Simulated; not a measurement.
Timings for C2H4Si2: PBE, CCSD(T) and more

C2H4Si2 has 8 atoms, and is taken here as neutral and with spin multiplicity 1. A run at the CCSD(T)/def2-TZVPP level (202 basis functions) took 55 s, on 2 threads of an Arm Neoverse V2.

Neighbour distances include: Si–Si 2.36 Å, Si–C 1.69 to 2.29 Å, C–C 1.38 Å, Si–H 1.48 to 1.52 Å. Single points, run with an electronic-structure code. Settings: def2-TZVPP (202 functions). Each run used 2 threads of an Arm Neoverse V2.

Method     Energy (hartree)  Correlation energy (hartree)  HOMO–LUMO gap (eV)  Wall time  Notes
PBE-D4     −657.11707        –                             –                   2.5 s
r²SCAN-D4  −657.40530        –                             –                   6.0 s
B3LYP-D4   −657.55575        –                             –                   3.2 s
PBE0-D4    −657.16769        –                             3.81                3.5 s
ωB97M-V    −657.42032        –                             –                   12 s
CCSD(T)    −656.43244        −0.63405                      –                   55 s       12 frozen orbitals

At the same numerical settings on the same kind of machine, r²SCAN-D4 took about 2.4 times as long as PBE-D4, ωB97M-V about 4.8 times and CCSD(T) about 22 times.

The CCSD(T) run was launched with:
    dft run in.yaml --threads 2 --pin off --events-out ev --progress --plain --max-ram 4352MiB

Each time is the wall time of a single run on a host shared with other jobs, which makes it rough. The program was a development build of December 2026, and later builds may differ in speed. Unless noted, its times include a search for a lower state from other starts. The results hold for the settings shown, and need not be converged.
